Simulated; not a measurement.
# How long does r²SCAN take for Cs2InAlF6?

The system is a crystal of composition Cs2InAlF6. A run at the r²SCAN level (10 atoms, 6×6×6 k mesh) finished in 52 s, on 2 threads of an Arm Neoverse N1. Every run below took under a minute.

Cell: 10 atoms, space group Fm-3m, edges of 6.481 Å, angles of 60°, 19.25 Å³ per atom. Single points with forces and stress, run with an electronic-structure code. Settings: no spin polarisation.
- PBE (plane waves to 420 eV with PAW; 4×4×4 mesh): 2.6 s on 1 thread of an Intel Xeon 6975P-C (Granite Rapids); gap 4.59 eV, pressure 0.0 GPa, largest force 0.021 eV/Å
- r²SCAN (plane waves to 500 eV with PAW; 6×6×6 mesh; also Bader charges and fields on a grid): 52 s on 2 threads of an Arm Neoverse N1; gap 4.92 eV, pressure −2.6 GPa, largest force 0.314 eV/Å

No cost ratio is given, since the runs differ in hardware and settings.

The r²SCAN run was launched with `dft run input.yaml --threads 2 --pin off --max-ram 4096MiB --backend cpu --events-out ev --progress --plain --runs-dir out`.

Each time is the wall time of a single run on a host shared with other jobs, which makes it rough. The program was a development build of December 2026, and later builds may differ in speed. Gaps are read on the k mesh, which can miss the band edges. Results belong to these settings; their convergence is not shown here.
